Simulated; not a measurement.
# Timings for Cd5Zn3Se8: PBEsol and HSE06

The system is a periodic cell of composition Cd5Zn3Se8. A run at the HSE06 level (64 atoms, 1×1×1 k mesh) needed 43 s, on one NVIDIA GB200 GPU and 8 threads of an Arm Neoverse V2. Every run below took under a minute.

Cell: 64 atoms, space group P1, edges of 11.822 Å, angles of 90°, 25.82 Å³ per atom. Single point with forces, populations and analysis of states, run with an electronic-structure code. Settings: plane waves to 420 eV with PAW; a 1×1×1 k mesh; no spin polarisation. HSE06 took 43 s on one NVIDIA GB200 GPU and 8 threads of an Arm Neoverse V2. Result: gap 1.81 eV, largest force 0.121 eV/Å.

Starting cell: 64 atoms, space group P1, edges of 11.821 Å, angles of 90°, 25.81 Å³ per atom. Relaxation of the atoms and part of the cell, computed with an electronic-structure code. Further output: populations. Settings: plane waves to 420 eV with PAW; a 1×1×1 shifted k mesh; no spin polarisation; symmetry off. PBEsol took 7.5 s on one NVIDIA GB200 GPU and 8 threads of an Arm Neoverse V2. Result: relaxed volume 25.82 Å³/atom, gap 1.82 eV.

The HSE06 run was launched with `dft run in.yaml --threads 8 --pin off --max-ram 118750MiB --runs-dir r --events-out ev --progress --plain --backend cuda --devices 0, --max-vram 170GiB`.

Times are wall-clock times, each measured once on a shared host, where other jobs can slow it. Other jobs may have used the GPU too. The times of the program are those of a development build of December 2026. Gaps are read on the k mesh, which can miss the band edges. Results belong to these settings; their convergence is not shown here.
